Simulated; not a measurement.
Ge5H12 at 7 levels of theory: results, times and hardware

Ge5H12 has 17 atoms, and is taken here as neutral and with spin multiplicity 1. A run at the RPA@PBE/def2-TZVP level (312 basis functions) took 20 s, on 4 threads of an Arm Neoverse V2, building on an earlier run.

Neighbour distances: Ge–Ge 2.42 to 2.43 Å, Ge–H 1.54 Å. Single points, run with an electronic-structure code. Settings: def2-TZVP (312 functions); no search from other starts; started from an earlier run. Each run used 4 threads of an Arm Neoverse V2.

Method     Energy (hartree)  Correlation energy (hartree)  HOMO–LUMO gap (eV)  Dipole (D)  Wall time  Notes
PBE-D4     −10390.66702      –                             5.64                0.09        9.5 s      also forces
revPBE-D4  −10391.48720      –                             5.70                –           8.5 s
r²SCAN-D4  −10392.21358      –                             6.15                –           15 s
LC-ωPBE    −10390.90160      –                             11.88               –           13 s
PBE0-D4    −10390.95490      –                             7.43                –           21 s
MP2        −10385.12280      −1.28254                      –                   –           20 s       45 frozen orbitals
RPA@PBE    −10385.77817      −2.07708                      –                   –           20 s       45 frozen orbitals

No ratio to PBE-D4 is drawn for the higher levels, since the runs differ in settings.

The RPA@PBE run was launched with:
    dft run in.yaml --threads 4 --pin off --events-out ev --progress --plain --max-ram 4787MiB

Times are wall-clock times, each measured once on a shared host, where other jobs can slow it. The program was a development build of December 2026, and later builds may differ in speed. Results belong to these settings; their convergence is not shown here.
